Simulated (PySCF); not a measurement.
# Timings for C6H9NOSi: CAM-B3LYP and PBE0

C6H9NOSi (SMILES N[SiH2]Oc1ccccc1) has 18 atoms, and is taken here as neutral and with spin multiplicity 1. An NMR calculation at the PBE0/pcSseg-1 level (205 basis functions) needed 30 s in PySCF, on 1 thread of an AMD EPYC 7B13 (Zen 3). Every run below took under a minute.

Neighbour distances include: Si–O 1.69 Å, Si–N 1.71 Å, C–O 1.35 Å, C–C 1.39 to 1.40 Å. TDDFT calculation with polarisability, computed with PySCF 2.14.0 (with in-house routines). Settings: def2-SVPD (259 functions); density fitting; continuum solvent, benzene. CAM-B3LYP (6 singlets) took 56 s on 1 thread of an AMD EPYC 7B13 (Zen 3). Result: lowest singlet excitation 5.20 eV, HOMO–LUMO gap 8.58 eV.

The geometry is the same as above. NMR calculation, computed with PySCF 2.14.0 (with in-house routines). Settings: pcSseg-1 (205 functions); density fitting; continuum solvent, methanol. PBE0 took 30 s on 1 thread of an AMD EPYC 7B13 (Zen 3). Result: mean C shielding 49.2 ppm, mean H shielding 25.60 ppm, HOMO–LUMO gap 6.40 eV.

Each time is the wall time of a single run on a shared host, where other jobs can slow it. The results hold for the settings shown, and need not be converged.
